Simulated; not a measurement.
# The cost of calculations on C4H7NSeSi

C4H7NSeSi (SMILES Nc1[se]ccc1[SiH3]) has 14 atoms, and is taken here as neutral and with spin multiplicity 1. A run at the CCSD(T)/def2-SVP level (155 basis functions) finished in 3.6 min, on 2 threads of an AMD EPYC (Zen 3). Every run below took under five minutes.

Neighbour distances include: C–Se 1.88 to 1.90 Å, Si–C 1.86 Å, C–N 1.38 Å, C–C 1.36 to 1.45 Å. Single points, run with an electronic-structure code. Each run used 2 threads of an AMD EPYC (Zen 3).

| Method | Basis | Energy (hartree) | Correlation energy (hartree) | Wall time | Notes |
| --- | --- | --- | --- | --- | --- |
| MP2 | def2-TZVPP (343 functions) | −2900.07843 | −1.24933 | 74 s | 19 frozen orbitals |
| CCSD(T) | def2-SVP (155 functions) | −2899.31389 | −1.12015 | 3.6 min | 19 frozen orbitals |

No cost ratio is given, since the runs differ in settings.

Another geometry was used too. Neighbour distances include: C–Se 1.87 to 1.89 Å, Si–C 1.87 Å, C–N 1.38 Å, C–C 1.35 to 1.43 Å. Single point, run with an electronic-structure code. Settings: def2-SVP (155 functions); no search from other starts. r²SCAN-D4 took 11 s on 2 threads of an AMD EPYC (Zen 3). Result: energy −2901.72304 hartree, HOMO–LUMO gap 3.93 eV.

The CCSD(T)/def2-SVP run was launched with `dft run input.yaml --threads 2 --pin off --max-ram 5220MiB --events-out events.jsonl --progress --plain --runs-dir runs`.

Each time is the wall time of a single run on a host shared with other jobs, which makes it rough. The times of the program are those of a development build of December 2026. Unless noted, its times include a search for a lower state from other starts. The results hold for the settings shown, and need not be converged.
